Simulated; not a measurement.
The cost of calculations on C3H11NO2Si

C3H11NO2Si has 18 atoms, and is taken here as neutral and with spin multiplicity 1. A run at the CCSD(T)/def2-TZVPP level (382 basis functions) needed 14 s, on one NVIDIA H100 GPU and 2 threads of an AMD EPYC 7R13 (Zen 3). Every run below took under a minute.

Neighbour distances include: Si–O 1.65 Å, Si–N 1.71 Å, Si–C 1.86 Å, C–N 1.44 Å. Single points, computed with an electronic-structure code.

Method     Basis                       Energy (hartree)  Correlation energy (hartree)  HOMO–LUMO gap (eV)  Wall time  Hardware                                            Notes
BLYP-D4    def2-TZVPP (382 functions)  −615.83160        –                             –                   1.8 s      1 × NVIDIA H100 + 2 threads, AMD EPYC 7R13 (Zen 3)
PBE-D4     def2-TZVPP (382 functions)  −615.38650        –                             –                   2.1 s      1 × NVIDIA H100 + 2 threads, AMD EPYC 7R13 (Zen 3)
B97M-V     def2-TZVPP (382 functions)  −615.80017        –                             –                   2.7 s      1 × NVIDIA H100 + 2 threads, AMD EPYC 7R13 (Zen 3)
r²SCAN-D4  def2-TZVPP (382 functions)  −615.72519        –                             –                   1.9 s      1 × NVIDIA H100 + 2 threads, AMD EPYC 7R13 (Zen 3)
HF         STO-3G (50 functions)       −605.73048        –                             –                   0.36 s     2 threads, AMD EPYC 7R13 (Zen 3)
B3LYP-D4   def2-TZVPP (382 functions)  −615.97834        –                             –                   1.9 s      1 × NVIDIA H100 + 2 threads, AMD EPYC 7R13 (Zen 3)
PBE0-D4    def2-TZVPP (382 functions)  −615.44224        –                             6.98                1.9 s      1 × NVIDIA H100 + 2 threads, AMD EPYC 7R13 (Zen 3)
ωB97M-V    def2-TZVPP (382 functions)  −615.77138        –                             –                   3.1 s      1 × NVIDIA H100 + 2 threads, AMD EPYC 7R13 (Zen 3)
PBE-QIDH   def2-TZVPP (382 functions)  −615.30926        –                             –                   4.4 s      1 × NVIDIA H100 + 2 threads, AMD EPYC 7R13 (Zen 3)  11 frozen orbitals
MP2        def2-QZVPP (742 functions)  −614.87801        −1.44019                      –                   7.0 s      1 × NVIDIA H100 + 2 threads, AMD EPYC 7R13 (Zen 3)  11 frozen orbitals
RPA@PBE    def2-TZVPP (382 functions)  −615.50078        −2.16599                      –                   3.3 s      1 × NVIDIA H100 + 2 threads, AMD EPYC 7R13 (Zen 3)  11 frozen orbitals
CCSD(T)    def2-TZVPP (382 functions)  −614.85980        −1.44729                      –                   14 s       1 × NVIDIA H100 + 2 threads, AMD EPYC 7R13 (Zen 3)  11 frozen orbitals

No ratio to PBE-D4/def2-TZVPP is drawn for the higher levels, because of different settings or a GPU on a shared host.

The CCSD(T)/def2-TZVPP run was launched with:
    dft run in.yaml --threads 2 --pin off --events-out ev --progress --plain --max-ram 20480MiB --backend cuda --devices 0, --max-vram 18GiB

Times are wall-clock times, each measured once on a shared host, where other jobs can slow it. Other jobs may have used the GPU too. The program was a development build of December 2026, and later builds may differ in speed. Unless noted, its times include a search for a lower state from other starts. The results hold for the settings shown, and need not be converged.
